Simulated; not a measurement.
# The cost of calculations on CH5FGeSn

CH5FGeSn (SMILES [CH3][SnH]=[GeH][F]) has 9 atoms, and is taken here as neutral and with spin multiplicity 1. A run at the r²SCAN-D4/def2-SVP level (111 basis functions) finished in 2.3 s, on 2 threads of an Arm Neoverse V1. Every run below took under ten seconds.

Neighbour distances include: Sn–Ge 2.84 Å, Sn–C 2.23 Å, Ge–F 1.80 Å, Sn–H 1.83 Å. Single points, run with an electronic-structure code. Hardware for each run: 2 threads of an Arm Neoverse V1.
- r²SCAN-D4 (def2-SVP, 111 functions; no search from other starts; core potential): 2.3 s; energy −2431.87761 hartree
- HF (STO-3G, 60 functions): 0.56 s; energy −8153.30440 hartree

No ratio is drawn from the two times, since the runs differ in settings.

The r²SCAN-D4/def2-SVP run was launched with `dft run input.yaml --threads 2 --pin off --max-ram 4350MiB --events-out events.jsonl --progress --plain --runs-dir runs`.

Each time is the wall time of a single run on a shared host, where other jobs can slow it. The times of the program are those of a development build of December 2026. Unless noted, its times include a search for a lower state from other starts. Results belong to these settings; their convergence is not shown here.
